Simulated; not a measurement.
# How long does r²SCAN take for Ga2NH5?

Ga2NH5 (SMILES [Ga][NH2]->[Ga].[H].[H].[H]) has 8 atoms, and is taken here as neutral and with spin multiplicity 3, which need not be its ground state. A run at the r²SCAN-D4/def2-SVP level (103 basis functions) finished in 4.2 s, on 2 threads of an Arm Neoverse V1. Every run below took under a minute.

Neighbour distances: Ga–N 2.10 to 2.24 Å, N–H 1.02 Å. No bond of normal length joins Ga2NH2, H, H and H, which come within 1.87 Å. Single points, run with an electronic-structure code. Settings: unrestricted. Each run used 2 threads of an Arm Neoverse V1.

| Method | Basis | Energy (hartree) | Wall time | Notes |
| --- | --- | --- | --- | --- |
| r²SCAN-D4 | def2-SVP (103 functions) | −3906.73288 | 4.2 s | no search from other starts |
| HF | STO-3G (46 functions) | −3858.38204 | 15 s |  |

No ratio is drawn from the two times, since the runs differ in settings. ⟨S²⟩ of the unrestricted determinant reaches 3.44, against 2.00 for a pure spin state.

The r²SCAN-D4/def2-SVP run was launched with `dft run input.yaml --threads 2 --pin off --max-ram 4350MiB --events-out events.jsonl --progress --plain --runs-dir runs`.

Each time is the wall time of a single run on a shared host, where other jobs can slow it. The times of the program are those of a development build of December 2026. Unless noted, its times include a search for a lower state from other starts. Results belong to these settings; their convergence is not shown here.
